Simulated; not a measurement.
# The cost of calculations on C2HGeLi

C2HGeLi (SMILES [CH]1[Li]2[Ge][C]12) has 5 atoms, and is taken here as neutral and with spin multiplicity 3, which need not be its ground state. A run at the CCSD(T)/def2-TZVPP level (143 basis functions) needed 3.1 min, on 1 thread of an Arm Neoverse V1.

Neighbour distances include: Ge–C 1.97 Å, Li–Ge 2.64 Å, C–C 1.25 Å, Li–C 2.02 to 2.28 Å. Single points, computed with an electronic-structure code. Settings: unrestricted. Each run used 1 thread of an Arm Neoverse V1.

| Method | Basis | Energy (hartree) | Correlation energy (hartree) | Dipole (D) | Wall time | Notes |
| --- | --- | --- | --- | --- | --- | --- |
| PBE0 | def2-TZVPD (154 functions) | −2160.90368 | – | 5.89 | 14 s | also forces |
| CCSD(T) | def2-TZVPP (143 functions) | −2159.69111 | −0.58884 | – | 3.1 min | 11 frozen orbitals |

No ratio is drawn from the two times, since the runs differ in settings. ⟨S²⟩ of the unrestricted determinant reaches 2.21, against 2.00 for a pure spin state.

The CCSD(T)/def2-TZVPP run was launched with `dft run input.yaml --threads 1 --pin off --max-ram 2610MiB --events-out events.jsonl --progress --plain --runs-dir runs`.

Each time is the wall time of a single run on a shared host, where other jobs can slow it. The program was a development build of December 2026, and later builds may differ in speed. Unless noted, its times include a search for a lower state from other starts. Results belong to these settings; their convergence is not shown here.
